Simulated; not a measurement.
# OsNiAl2 at 2 levels of theory: results, times and hardware

The system is a crystal of composition OsNiAl2. A relaxation of cell and atoms at the r²SCAN level (4 atoms, 14×14×14 k mesh) finished in 45 s, on 1 thread of an Intel Xeon Platinum 8375C (Ice Lake).

Starting cell: 4 atoms, space group Fm-3m, edges of 4.190 Å, angles of 60°, 13.01 Å³ per atom. Relaxations of cell and atoms, computed with an electronic-structure code. Settings: a 14×14×14 k mesh; no spin polarisation.

| Method | Basis | Relaxed volume (Å³/atom) | Gap (eV) | Wall time | Hardware |
| --- | --- | --- | --- | --- | --- |
| PBE | PAW, 420 eV | 13.03 | none | 17 s | 1 thread, Arm Neoverse V2 |
| r²SCAN | PAW, 500 eV | 12.69 | none | 45 s | 1 thread, Intel Xeon Platinum 8375C (Ice Lake) |

No ratio is drawn from the two times, since the runs differ in hardware and settings.

The r²SCAN run was launched with `dft run input.yaml --threads 1 --pin off --max-ram 2560MiB --backend cpu --events-out ev --progress --plain --runs-dir out`.

Times are wall-clock times, each measured once on a shared host, where other jobs can slow it. The program was a development build of December 2026, and later builds may differ in speed. The results hold for the settings shown, and need not be converged.
